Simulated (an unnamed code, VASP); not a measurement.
How long does r²SCAN take for LuGaF6?

The system is a crystal of composition LuGaF6. A relaxation of cell and atoms at the r²SCAN+rVV10 level (8 atoms, 8×8×4 k mesh) finished in 37 s in the unnamed code, on 4 threads of an Arm Neoverse V1.

Starting cell: 8 atoms, space group P4/mmm, edges of 3.363, 3.363 and 6.667 Å, angles of 90°, 9.42 Å³ per atom. Relaxation of cell and atoms, run with the unnamed code. Settings: plane waves to 500 eV with PAW; an 8×8×4 k mesh; no spin polarisation. r²SCAN+rVV10 took 37 s on 4 threads of an Arm Neoverse V1. Result: relaxed volume 9.30 Å³/atom, gap 0.92 eV.

The cell is the same as at the start above. Single point with forces and stress, computed with VASP 6.6.1. Settings: plane waves to 600 eV with PAW (F, Ga_d, Lu); a 6×6×4 k mesh; no spin polarisation; PBEsol. Result: gap 0.16 eV, pressure 0.2 GPa, largest force 0.019 eV/Å.

The r²SCAN+rVV10 run was launched with:
    dft run input.yaml --threads 4 --pin off --max-ram 4608MiB --backend cpu --events-out ev --progress --plain --runs-dir out

Times are wall-clock times, each measured once on a host shared with other jobs, which makes it rough. The unnamed code was a development build of December 2026, and later builds may differ in speed. Gaps are read on the k mesh, which can miss the band edges. Results belong to these settings; their convergence is not shown here.
